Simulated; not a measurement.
# Timings for TiGa63As64: PBEsol and HSE06

The system is a supercell of composition TiGa63As64 with a charge of −2 per cell. A run at the HSE06 level (128 atoms, 1×1×1 shifted k mesh) needed 10 min, on one NVIDIA GB200 GPU and 8 threads of an Arm Neoverse V2.

Cell: 128 atoms, edges of 16.009 Å, angles of 60°, 22.67 Å³ per atom. Single point with forces, populations and analysis of states, computed with an electronic-structure code. Settings: plane waves to 420 eV with PAW; a 1×1×1 shifted k mesh; spin-polarised; symmetry off. HSE06 took 10 min on one NVIDIA GB200 GPU and 8 threads of an Arm Neoverse V2. Result: largest force 0.547 eV/Å.

At one k point in this cell, the results of HSE06 may be off. The forces show that the atoms are well away from equilibrium.

Starting cell: 128 atoms, edges of 16.009 Å, angles of 60°, 22.67 Å³ per atom. Its atoms' positions may differ from those above. Relaxation of the atoms, computed with an electronic-structure code. Further output: populations. Settings: plane waves to 420 eV with PAW; a 1×1×1 shifted k mesh; spin-polarised; symmetry off. PBEsol took 26 s on one NVIDIA GB200 GPU and 8 threads of an Arm Neoverse V2. Result: gap 0.03 eV, net moment 2.64 μB.

The HSE06 run was launched with `dft run in.yaml --threads 8 --pin off --max-ram 118750MiB --runs-dir r --events-out ev --progress --plain --backend cuda --devices 0, --max-vram 170GiB`.

Each time is the wall time of a single run on a host shared with other jobs, which makes it rough. Other jobs may have used the GPU too. The times of the program are those of a development build of December 2026. With spin, its times can include a search for a lower state. Gaps lie between the cell's highest filled and lowest empty level on the k mesh. The results hold for the settings shown, and need not be converged.
